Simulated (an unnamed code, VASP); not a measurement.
NaTaI6 at 2 levels of theory: results, times and hardware

The system is a crystal of composition NaTaI6. A relaxation of cell and atoms at the r²SCAN+rVV10 level (8 atoms, 6×6×2 k mesh) finished in 99 min in VASP, with 1 MPI rank on an Intel Xeon.

Starting cell: 8 atoms, space group P4/mmm, edges of 5.025, 5.025 and 9.774 Å, angles of 90°, 30.85 Å³ per atom. Relaxation of cell and atoms, computed with VASP 6.6.1. Settings: plane waves to 550 eV with PAW (I, Na_pv, Ta_pv); a 6×6×2 k mesh; no spin polarisation. r²SCAN+rVV10 took 99 min with 1 MPI rank on an Intel Xeon. Result: relaxed volume 32.30 Å³/atom, no gap.

The time of r²SCAN+rVV10 includes a first relaxation with PBE, which took 23 min.

Starting cell: 8 atoms, space group P4/mmm, edges of 5.600, 5.600 and 11.044 Å, angles of 90°, 43.29 Å³ per atom. Relaxation of cell and atoms, run with the unnamed code. Settings: plane waves to 420 eV with PAW; a 4×4×2 k mesh; no spin polarisation; PBEsol. Result: relaxed volume 35.14 Å³/atom, no gap.

Each step of the r²SCAN+rVV10 run was launched with:
    mpirun -np 1 vasp_std > vasp.out

Times are wall-clock times, each measured once on a host shared with other jobs, which makes it rough. The unnamed code was a development build of December 2026. Results belong to these settings; their convergence is not shown here.
